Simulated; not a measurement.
# Sr3GeSe4: results and run times by method

The system is a crystal of composition Sr3GeSe4. A run at the r²SCAN level (8 atoms, 6×6×6 k mesh) needed 40 s, on 2 threads of an Arm Neoverse V2. Every run below took under a minute.

Cell: 8 atoms, space group I4/mmm, edges of 7.522 Å, angles of 131.8°, 131.8° and 70.6°, 29.01 Å³ per atom. Single points with forces, stress and bands on a path, run with an electronic-structure code. Settings: a 6×6×6 k mesh; no spin polarisation. Each one ran with 2 threads of an Arm Neoverse V2.
- PBE (plane waves to 420 eV with PAW): 19 s; gap 1.40 eV, pressure 0.5 GPa, largest force 0.006 eV/Å
- r²SCAN (plane waves to 500 eV with PAW): 40 s; gap 1.52 eV, pressure 0.0 GPa, largest force 0.001 eV/Å

No ratio is drawn from the two times, since the runs differ in settings.

The r²SCAN run was launched with `dft run input.yaml --threads 2 --pin off --max-ram 3686MiB --backend cpu --events-out ev --progress --plain --runs-dir out`.

Times are wall-clock times, each measured once on a shared host, where other jobs can slow it. The times of the program are those of a development build of December 2026. Gaps are read on the k mesh, which can miss the band edges. Results belong to these settings; their convergence is not shown here.
